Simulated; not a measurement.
# The cost of calculations on W2P2

W2P2 has 4 atoms, and is taken here as neutral and with spin multiplicity 3, which need not be its ground state. A run at the RPA@PBE/def2-TZVP level (154 basis functions) took 7.5 s, on 4 threads of an Arm Neoverse V1, building on an earlier run. Every run below took under five minutes.

Neighbour distances: W–W 2.25 Å, W–P 2.35 Å. Single points, computed with an electronic-structure code. Settings: def2-TZVP (154 functions); unrestricted; no search from other starts; core potential; started from an earlier run. Each run used 4 threads of an Arm Neoverse V1.

| Method | Energy (hartree) | Correlation energy (hartree) | Wall time | Notes |
| --- | --- | --- | --- | --- |
| LDA | −814.18867 | – | 2.2 s |  |
| PBE-D4 | −816.68013 | – | 4.4 s |  |
| B97M-V | −816.67801 | – | 28 s |  |
| r²SCAN-D4 | −816.89589 | – | 32 s |  |
| HF | −814.16064 | – | 11 s |  |
| PBE0-D4 | −816.59045 | – | 15 s |  |
| r²SCAN0-D4 | −816.74216 | – | 61 s |  |
| B2PLYP | −816.37302 | – | 28 s | 10 frozen orbitals |
| MP2 | −815.19787 | −1.03722 | 8.5 s | 10 frozen orbitals |
| RPA@PBE | −815.61017 | −1.57428 | 7.5 s | 10 frozen orbitals |

No ratio to PBE-D4 is drawn for the higher levels, because of a start from an earlier run. ⟨S²⟩ of the unrestricted determinant reaches 3.86, against 2.00 for a pure spin state.

The RPA@PBE run was launched with `dft run in.yaml --threads 4 --pin off --events-out ev --progress --plain --max-ram 3916MiB`.

Times are wall-clock times, each measured once on a host shared with other jobs, which makes it rough. The times of the program are those of a development build of December 2026. Results belong to these settings; their convergence is not shown here.
